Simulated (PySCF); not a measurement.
# C2H8BF2NSi: results and run times by method

C2H8BF2NSi (SMILES CN([SiH3])CB(F)F) has 15 atoms, and is taken here as neutral and with spin multiplicity 1. An NMR calculation at the PBE0/6-31G level (83 basis functions) took 12 s in PySCF, on 1 thread of an Arm Neoverse N1. Every run below took under a minute.

Neighbour distances include: Si–N 1.72 Å, B–F 1.32 Å, C–N 1.44 to 1.46 Å, B–C 1.59 Å. NMR calculations, computed with PySCF 2.14.0 (with in-house routines). Settings: density fitting. Hardware for each run: 1 thread of an Arm Neoverse N1.
- revPBE (pcSseg-1, 166 functions): 39 s; mean C shielding 137.3 ppm, mean H shielding 28.30 ppm, HOMO–LUMO gap 3.97 eV
- PBE0 (6-31G, 83 functions; continuum solvent, dichloromethane): 12 s; mean C shielding 159.4 ppm, mean H shielding 29.63 ppm, HOMO–LUMO gap 5.79 eV

No ratio is drawn from the two times, since the runs differ in settings.

Times are wall-clock times, each measured once on a shared host, where other jobs can slow it. Results belong to these settings; their convergence is not shown here.
